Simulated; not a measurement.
What PBEsol and HSE06 cost for CuAl32N32

The system is a supercell of composition CuAl32N32. A run at the HSE06 level (65 atoms, 1×1×1 shifted k mesh) took 27 s, on one NVIDIA GB300 GPU and 8 threads of an Arm Neoverse V2.

Cell: 65 atoms, edges of 8.755 Å, angles of 90°, 10.33 Å³ per atom. Single point with forces, populations and analysis of states, run with an electronic-structure code. Settings: plane waves to 420 eV with PAW; a 1×1×1 shifted k mesh; spin-polarised; symmetry off. HSE06 took 27 s on one NVIDIA GB300 GPU and 8 threads of an Arm Neoverse V2. Result: gap 0.51 eV, largest force 0.076 eV/Å, net moment 1.00 μB.

At one k point in this cell, the results of HSE06 may be off.

Starting cell: 65 atoms, edges of 8.755 Å, angles of 90°, 10.33 Å³ per atom. Its atoms' positions may differ from those above. Relaxation of the atoms, run with an electronic-structure code. Further output: populations. Settings: plane waves to 420 eV with PAW; a 1×1×1 shifted k mesh; spin-polarised; symmetry off. PBEsol took 30 s on one NVIDIA GB300 GPU and 8 threads of an Arm Neoverse V2. Result: gap 0.16 eV, net moment 1.00 μB.

The HSE06 run was launched with:
    dft run in.yaml --threads 8 --pin off --max-ram 118750MiB --runs-dir r --events-out ev --progress --plain --backend cuda --devices 0,

Times are wall-clock times, each measured once on a host shared with other jobs, which makes it rough. Other jobs may have used the GPU too. The times of the program are those of a development build of December 2026. With spin, its times can include a search for a lower state. Gaps lie between the cell's highest filled and lowest empty level on the k mesh. The 1×1×1 mesh is coarse, and a denser one would cost more. The results hold for the settings shown, and need not be converged.
